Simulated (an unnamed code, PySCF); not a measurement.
# What KT2 and PBE0 cost for C5H9B2N

C5H9B2N (SMILES B[BH2-][n+]1ccccc1) has 17 atoms, and is taken here as neutral and with spin multiplicity 1. An NMR calculation at the PBE0/pcSseg-1 level (181 basis functions) finished in 45 s in PySCF, on 1 thread of an Arm Neoverse N1.

Neighbour distances include: C–N 1.34 Å, B–N 1.59 Å, C–C 1.39 Å, B–B 1.69 Å. NMR calculations, run with PySCF 2.14.0 (with in-house routines). Settings: pcSseg-1 (181 functions); density fitting. Each one ran with 1 thread of an Arm Neoverse N1.

| Method | Mean C shielding (ppm) | Mean H shielding (ppm) | HOMO–LUMO gap (eV) | Wall time | Notes |
| --- | --- | --- | --- | --- | --- |
| KT2 | 53.7 | 23.98 | 2.68 | 59 s |  |
| PBE0 | 41.3 | 23.74 | 5.20 | 45 s | continuum solvent, methanol |

No ratio is drawn from the two times, since the runs differ in settings.

Another geometry was used too. Neighbour distances include: C–N 1.34 Å, C–C 1.38 to 1.39 Å, B–N 1.53 Å, B–B 1.68 Å. Single point, computed with the unnamed code. Settings: def2-SVP (157 functions); no search from other starts. r²SCAN-D4 result: energy −299.95424 hartree.

The r²SCAN-D4/def2-SVP run was launched with `dft run input.yaml --threads 4 --pin off --max-ram 7830MiB --events-out events.jsonl --progress --plain --runs-dir runs`.

Times are wall-clock times, each measured once on a host shared with other jobs, which makes it rough. The unnamed code was a development build of December 2026. Results belong to these settings; their convergence is not shown here.
